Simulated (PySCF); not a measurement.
# How long does PBE0 take for C4H12GeSi?

C4H12GeSi (SMILES C=[C](C)[GeH]([CH3])[SiH3]) has 18 atoms, and is taken here as neutral and with spin multiplicity 1. An NMR calculation at the PBE0/pcSseg-1 level (193 basis functions) needed 48 s in PySCF, on 1 thread of an Arm Neoverse N1.

Neighbour distances include: Ge–Si 2.39 Å, Ge–C 1.96 Å, C–C 1.34 to 1.50 Å, Ge–H 1.55 Å. NMR calculations, run with PySCF 2.14.0 (with in-house routines). Settings: pcSseg-1 (193 functions); density fitting. Each one ran with 1 thread of an Arm Neoverse N1.
- KT2: 60 s; mean C shielding 110.3 ppm, mean H shielding 28.39 ppm, HOMO–LUMO gap 5.10 eV
- PBE0 (also field gradients): 48 s; mean C shielding 107.0 ppm, mean H shielding 28.48 ppm, HOMO–LUMO gap 7.11 eV

No ratio is drawn from the two times, since the runs differ in settings.

Each time is the wall time of a single run on a host shared with other jobs, which makes it rough. Results belong to these settings; their convergence is not shown here.
